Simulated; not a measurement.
Timings for CuIn31O47: PBE, HSE06 and more

The system is a supercell of composition CuIn31O47 with a charge of −1 per cell. A run at the HSE06 level (79 atoms, 1×1×1 k mesh) took 53 s, on one NVIDIA H100 GPU and 4 threads of an AMD EPYC 7R13 (Zen 3), building on an earlier run. Every run below took under a minute.

Cell: 79 atoms, edges of 10.289 Å, angles of 90°, 13.79 Å³ per atom. Single points with forces, computed with an electronic-structure code. Settings: a 1×1×1 k mesh; spin-polarised; total moment held. Each run used one NVIDIA H100 GPU and 4 threads of an AMD EPYC 7R13 (Zen 3).

Method  Basis                         Gap (eV)  Largest force (eV/Å)  Net moment (μB)  Wall time  Notes
PBE     PAW (an earlier set), 420 eV  0.96      0.030                 1.00             2.4 s      started from an earlier run
r²SCAN  PAW (an earlier set), 500 eV  1.11      0.189                 1.00             4.5 s
HSE06   PAW (an earlier set), 420 eV  2.14      0.320                 1.00             53 s       started from an earlier run; also populations, field gradients and analysis of states

No ratio to PBE is drawn for r²SCAN or HSE06, since the runs differ in settings. The gap is 1.18 eV wider with HSE06 than with PBE. At one k point in this cell, the results of HSE06 may be off.

Each time is the wall time of a single run on a host shared with other jobs, which makes it rough. Other jobs may have used the GPU too. The program was a development build of December 2026, and later builds may differ in speed. With spin, its times can include a search for a lower state. Gaps lie between the cell's highest filled and lowest empty level on the k mesh. The results hold for the settings shown, and need not be converged.
